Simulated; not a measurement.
C4H11OSb: results and run times by method

C4H11OSb has 17 atoms, and is taken here as neutral and with spin multiplicity 1. A run at the CCSD(T)/def2-SVP level (151 basis functions) finished in 38 s, on 4 threads of an Intel Xeon Platinum 8259CL (Cascade Lake), building on an earlier run. Every run below took under a minute.

Neighbour distances include: Sb–O 2.04 Å, C–O 1.43 Å, C–C 1.54 Å, Sb–H 1.74 Å. Single points, computed with an electronic-structure code. Settings: no search from other starts; core potential; started from an earlier run. Each one ran with 4 threads of an Intel Xeon Platinum 8259CL (Cascade Lake).

Method        Basis                      Energy (hartree)  Correlation energy (hartree)  HOMO–LUMO gap (eV)  Dipole (D)  Wall time  Notes
LDA           def2-TZVP (271 functions)  −472.18601        –                             3.93                –           2.5 s
PBE-D4        def2-TZVP (271 functions)  −474.30691        –                             4.03                1.52        4.2 s      also forces
B97M-V        def2-TZVP (271 functions)  −474.58887        –                             4.57                –           13 s
r²SCAN-D4     def2-TZVP (271 functions)  −474.56504        –                             4.55                –           6.0 s
CAM-B3LYP-D4  def2-TZVP (271 functions)  −474.48635        –                             8.29                –           6.5 s
PBE0-D4       def2-TZVP (271 functions)  −474.34188        –                             6.06                –           5.5 s
MP2           def2-TZVP (271 functions)  −473.34256        −1.27562                      –                   –           7.0 s      9 frozen orbitals
CCSD(T)       def2-SVP (151 functions)   −472.79579        −1.00087                      –                   –           38 s       9 frozen orbitals

No ratio to PBE-D4/def2-TZVP is drawn for the higher levels, since the runs differ in settings.

The CCSD(T)/def2-SVP run was launched with:
    dft run in.yaml --threads 4 --pin off --events-out ev --progress --plain --max-ram 4787MiB

Each time is the wall time of a single run on a host shared with other jobs, which makes it rough. The program was a development build of December 2026, and later builds may differ in speed. The results hold for the settings shown, and need not be converged.
